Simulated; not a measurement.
Timings for Ge2SiH3Cl: PBE0, CCSD(T) and more

Ge2SiH3Cl has 7 atoms, and is taken here as neutral and with spin multiplicity 1. A run at the CCSD(T)/def2-SVP level (115 basis functions) needed 13 s, on 2 threads of an Intel Xeon 6975P-C (Granite Rapids). Every run below took under a minute.

Neighbour distances include: Ge–Ge 2.84 Å, Ge–Cl 2.45 Å, Ge–Si 2.44 Å, Ge–H 1.79 Å. Single points, run with an electronic-structure code. Each run used 2 threads of an Intel Xeon 6975P-C (Granite Rapids).

Method   Basis                       Energy (hartree)  Correlation energy (hartree)  HOMO–LUMO gap (eV)  Dipole (D)  Wall time  Notes
PBE0     def2-TZVPD (224 functions)  −4904.76215       –                             4.04                1.24        9.9 s      also forces
MP2      def2-TZVPP (222 functions)  −4901.73873       −0.79760                      –                   –           7.5 s      28 frozen orbitals
CCSD(T)  def2-SVP (115 functions)    −4900.87502       −0.72317                      –                   –           13 s       28 frozen orbitals

No ratio to PBE0/def2-TZVPD is drawn for MP2/def2-TZVPP or CCSD(T)/def2-SVP, since the runs differ in settings.

The CCSD(T)/def2-SVP run was launched with:
    dft run input.yaml --threads 2 --pin off --max-ram 4350MiB --events-out events.jsonl --progress --plain --runs-dir runs

Times are wall-clock times, each measured once on a shared host, where other jobs can slow it. The times of the program are those of a development build of December 2026. Unless noted, its times include a search for a lower state from other starts. The results hold for the settings shown, and need not be converged.
